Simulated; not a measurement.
# How long does CCSD(T) take for C2H7ClGeSi?

C2H7ClGeSi (SMILES C=C[SiH](Cl)[GeH3]) has 12 atoms, and is taken here as neutral and with spin multiplicity 1. A run at the CCSD(T)/def2-SVP level (131 basis functions) finished in 9.6 s, on 2 threads of an Intel Xeon 6975P-C (Granite Rapids). Every run below took under ten seconds.

Neighbour distances include: Ge–Si 2.39 Å, Si–Cl 2.10 Å, Si–C 1.87 Å, C–C 1.35 Å. Single points, computed with an electronic-structure code. Each run used 2 threads of an Intel Xeon 6975P-C (Granite Rapids).

| Method | Basis | Energy (hartree) | Correlation energy (hartree) | Wall time | Notes |
| --- | --- | --- | --- | --- | --- |
| MP2 | def2-TZVPP (292 functions) | −2904.59226 | −0.89663 | 8.1 s | 21 frozen orbitals |
| CCSD(T) | def2-SVP (131 functions) | −2903.89543 | −0.81227 | 9.6 s | 21 frozen orbitals |

No cost ratio is given, since the runs differ in settings.

Another geometry was used too. Neighbour distances include: Ge–Si 2.34 Å, Si–Cl 2.02 Å, Si–C 1.88 Å, C–C 1.32 Å. Single point, run with an electronic-structure code. Settings: def2-SVP (131 functions); no search from other starts. r²SCAN-D4 took 1.4 s on 2 threads of an Intel Xeon 6975P-C (Granite Rapids). Result: energy −2906.47556 hartree, HOMO–LUMO gap 5.58 eV.

The CCSD(T)/def2-SVP run was launched with `dft run input.yaml --threads 2 --pin off --max-ram 5220MiB --events-out events.jsonl --progress --plain --runs-dir runs`.

Each time is the wall time of a single run on a host shared with other jobs, which makes it rough. The program was a development build of December 2026, and later builds may differ in speed. Unless noted, its times include a search for a lower state from other starts. Results belong to these settings; their convergence is not shown here.
